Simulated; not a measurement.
# C4H12NNb: results and run times by method

C4H12NNb has 18 atoms, and is taken here with a charge of +1 and with spin multiplicity 2. A run at the CCSD(T)/def2-SVP level (161 basis functions) needed 6.2 min, on 4 threads of an Intel Xeon Platinum 8259CL (Cascade Lake), building on an earlier run. Every run below took under ten minutes.

Neighbour distances: Nb–N 1.76 Å, Nb–C 2.17 Å, C–N 1.42 Å, C–H 1.11 to 1.12 Å. Single points, run with an electronic-structure code. Settings: unrestricted; no search from other starts; core potential. Each one ran with 4 threads of an Intel Xeon Platinum 8259CL (Cascade Lake).
- PBE-D4 (def2-TZVP, 267 functions; started from an earlier run): 14 s; energy −270.91302 hartree
- PBE0-D4 (def2-TZVP, 267 functions): 32 s; energy −270.88559 hartree
- CCSD(T) (def2-SVP, 161 functions; 5 frozen orbitals; started from an earlier run): 6.2 min; energy −269.95538 hartree, correlation energy −1.15256 hartree

No ratio to PBE-D4/def2-TZVP is drawn for PBE0-D4/def2-TZVP or CCSD(T)/def2-SVP, since the runs differ in settings.

The CCSD(T)/def2-SVP run was launched with `dft run in.yaml --threads 4 --pin off --events-out ev --progress --plain --max-ram 4787MiB`.

Times are wall-clock times, each measured once on a host shared with other jobs, which makes it rough. The program was a development build of December 2026, and later builds may differ in speed. The results hold for the settings shown, and need not be converged.
